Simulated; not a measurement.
C3HN3O3Sn at 3 levels of theory: results, times and hardware

C3HN3O3Sn has 11 atoms, and is taken here as neutral and with spin multiplicity 3, which need not be its ground state. A run at the PBE0-D4/def2-TZVP level (335 basis functions) finished in 12 s, on one NVIDIA H100 GPU and 2 threads of an AMD EPYC 7R13 (Zen 3). Every run below took under a minute.

Neighbour distances: Sn–N 2.02 Å, C–O 1.17 Å, C–N 1.21 Å, Sn–H 1.68 Å. Single points, run with an electronic-structure code. Settings: def2-TZVP (335 functions); unrestricted; no search from other starts; core potential. Each run used one NVIDIA H100 GPU and 2 threads of an AMD EPYC 7R13 (Zen 3).

Method     Energy (hartree)  Wall time  Notes
PBE-D4     −718.73896        6.5 s      started from an earlier run
r²SCAN-D4  −719.08983        7.5 s      started from an earlier run
PBE0-D4    −718.69060        12 s

No ratio to PBE-D4 is drawn for r²SCAN-D4 or PBE0-D4, because of different settings or a start from an earlier run.

The PBE0-D4 run was launched with:
    dft run in.yaml --threads 2 --pin off --events-out ev --progress --plain --max-ram 22528MiB --backend cuda --devices 0, --max-vram 18GiB

Each time is the wall time of a single run on a host shared with other jobs, which makes it rough. Other jobs may have used the GPU too. The times of the program are those of a development build of December 2026. The results hold for the settings shown, and need not be converged.
